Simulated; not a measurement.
# The cost of calculations on Pt6Ag3

The system is a slab of composition Pt6Ag3. A relaxation of the atoms at the r²SCAN level (9 atoms, 18×18×1 k mesh) needed 7.9 min, on 4 threads of an Arm Neoverse N1.

Starting cell: 9 atoms, edges of 2.775, 2.775 and 35.124 Å, angles of 90°, 90° and 60°. Relaxations of the atoms, run with an electronic-structure code. Further output: fields on a grid. Settings: an 18×18×1 k mesh; no spin polarisation.

| Method | Basis | Gap (eV) | Wall time | Hardware |
| --- | --- | --- | --- | --- |
| LDA | PAW, 420 eV | none | 1.9 min | 4 threads, Arm Neoverse V1 |
| PBEsol | PAW, 420 eV | none | 1.8 min | 4 threads, Arm Neoverse V1 |
| r²SCAN | PAW, 500 eV | none | 7.9 min | 4 threads, Arm Neoverse N1 |

No ratio to LDA is drawn for r²SCAN, since the runs differ in hardware and settings.

The r²SCAN run was launched with `dft run input.yaml --threads 4 --pin off --max-ram 8192MiB --backend cpu --events-out ev --progress --plain --runs-dir out`.

Each time is the wall time of a single run on a shared host, where other jobs can slow it. The program was a development build of December 2026, and later builds may differ in speed. Results belong to these settings; their convergence is not shown here.
